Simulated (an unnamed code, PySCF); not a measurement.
# Timings for C2H3BZn: SVWN5 and CAM-B3LYP

C2H3BZn has 7 atoms, and is taken here with a charge of +1 and with spin multiplicity 2. A run at the CAM-B3LYP/6-31G** level (91 basis functions) took 49 s in PySCF, on 1 thread of an Arm Neoverse V2.

Neighbour distances include: Zn–B 2.05 Å, C–C 1.21 Å, B–C 1.49 Å, Zn–H 1.58 Å. Single point, run with PySCF 2.14.0. Settings: 6-31G** (91 functions); unrestricted. CAM-B3LYP took 49 s on 1 thread of an Arm Neoverse V2. Result: energy −1881.53164 hartree.

Another geometry was used too. Neighbour distances include: Zn–B 2.08 Å, C–C 1.21 Å, B–C 1.49 Å, Zn–H 1.56 Å. Single point with forces, run with the unnamed code. Settings: def2-SVPD (118 functions); unrestricted; SVWN5. Result: energy −1877.60044 hartree.

The CAM-B3LYP/6-31G** run was launched with `OMP_NUM_THREADS=1 python input.py`.

Times are wall-clock times, each measured once on a shared host, where other jobs can slow it. Results belong to these settings; their convergence is not shown here.
